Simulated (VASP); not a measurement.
# CaCNO: results and run times by method

The system is a crystal of composition CaCNO. A run at the r²SCAN-D4 level (4 atoms, 6×6×6 k mesh) finished in 8.4 min in VASP, with 1 MPI rank on an AMD EPYC (Zen 5).

Cell: 4 atoms, space group R3m, edges of 3.704, 3.704 and 5.636 Å, angles of 70.8°, 109.2° and 120°, 15.49 Å³ per atom. Single points with forces and stress, run with VASP 6.6.1. Settings: a 6×6×6 k mesh; no spin polarisation. Each run used 1 MPI rank on an AMD EPYC (Zen 5).

| Method | Basis | Gap (eV) | Pressure (GPa) | Largest force (eV/Å) | Wall time | Notes |
| --- | --- | --- | --- | --- | --- | --- |
| revPBE | PAW (C, Ca_sv, N, O), 600 eV | none | 5.2 | 8.944 | 32 s |  |
| r²SCAN-D4 | PAW (C, Ca_sv, N, O), 660 eV | none | 0.3 | 8.860 | 8.4 min | symmetry off |

No cost ratio is given, since the runs differ in settings. The forces show that the atoms are well away from equilibrium. The time of r²SCAN-D4 includes a first step with PBE, which took 1.8 min.

Each step of the r²SCAN-D4 run was launched with `mpirun -np 1 vasp_std > vasp.out`.

Each time is the wall time of a single run on a host shared with other jobs, which makes it rough. Results belong to these settings; their convergence is not shown here.
